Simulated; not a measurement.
# The cost of calculations on Mo3H6S8

Mo3H6S8 has 17 atoms, and is taken here as neutral and with spin multiplicity 1. A run at the CCSD(T)/def2-SVP level (267 basis functions) needed 29 s, on one NVIDIA H100 GPU and 2 threads of an AMD EPYC 7R13 (Zen 3), building on an earlier run. Every run below took under a minute.

Neighbour distances: Mo–Mo 2.45 to 2.80 Å, Mo–S 2.14 to 2.52 Å, S–H 1.36 to 1.39 Å. Single points, run with an electronic-structure code. Settings: no search from other starts; core potential; started from an earlier run. Each one ran with one NVIDIA H100 GPU and 2 threads of an AMD EPYC 7R13 (Zen 3).

| Method | Basis | Energy (hartree) | Correlation energy (hartree) | HOMO–LUMO gap (eV) | Dipole (D) | Wall time | Notes |
| --- | --- | --- | --- | --- | --- | --- | --- |
| BLYP-D4 | def2-TZVP (452 functions) | −3394.32483 | – | 1.17 | – | 3.5 s | density fitting |
| PBE-D4 | def2-TZVP (452 functions) | −3393.12073 | – | 1.15 | 2.02 | 5.0 s | density fitting; also forces |
| r²SCAN-D4 | def2-TZVP (452 functions) | −3394.23892 | – | 1.35 | – | 4.8 s | density fitting |
| PBE0-D4 | def2-TZVP (452 functions) | −3393.17097 | – | 2.80 | 2.10 | 7.5 s | density fitting; also forces |
| r²SCAN0-D4 | def2-TZVP (452 functions) | −3393.97568 | – | 2.96 | – | 7.5 s | density fitting |
| PBE-QIDH | def2-TZVP (452 functions) | −3392.21641 | – | – | – | 6.5 s | 40 frozen orbitals; density fitting |
| MP2 | def2-TZVP (452 functions) | −3389.64624 | −3.09864 | – | – | 7.5 s | 40 frozen orbitals |
| RPA@PBE | def2-TZVP (452 functions) | −3390.71354 | −4.38568 | – | – | 10 s | 40 frozen orbitals |
| CCSD(T) | def2-SVP (267 functions) | −3387.92415 | −2.54621 | – | – | 29 s | 40 frozen orbitals |

No ratio to PBE-D4/def2-TZVP is drawn for the higher levels, because of different settings or a start from an earlier run.

The CCSD(T)/def2-SVP run was launched with `dft run in.yaml --threads 2 --pin off --events-out ev --progress --plain --max-ram 32768MiB --backend cuda --devices 0, --max-vram 18GiB`.

Each time is the wall time of a single run on a shared host, where other jobs can slow it. Other jobs may have used the GPU too. The program was a development build of December 2026, and later builds may differ in speed. The results hold for the settings shown, and need not be converged.
